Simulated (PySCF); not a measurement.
# Timings for LiGeSiPH7O: ωB97X and PBE0

LiGeSiPH7O has 12 atoms, and is taken here with a charge of +1 and with spin multiplicity 1. A run at the PBE0-D3(BJ)/def2-TZVP level (209 basis functions) took 11 s in PySCF, on 1 thread of an Intel Xeon Platinum 8375C (Ice Lake). Every run below took under a minute.

Neighbour distances include: Ge–O 1.86 Å, Si–P 2.24 Å, Si–O 1.72 Å, Li–Si 2.92 Å. Single points, run with PySCF 2.14.0 (with in-house routines). Settings: density fitting. Each one ran with 1 thread of an Intel Xeon Platinum 8375C (Ice Lake).
- PBE0-D3(BJ) (def2-TZVP, 209 functions): 11 s; energy −2794.12313 hartree, HOMO–LUMO gap 5.98 eV
- ωB97X-D3(BJ) (pcseg-1, 121 functions): 6.2 s; energy −2794.42702 hartree, HOMO–LUMO gap 9.68 eV

No cost ratio is given, since the runs differ in settings.

Times are wall-clock times, each measured once on a host shared with other jobs, which makes it rough. The results hold for the settings shown, and need not be converged.
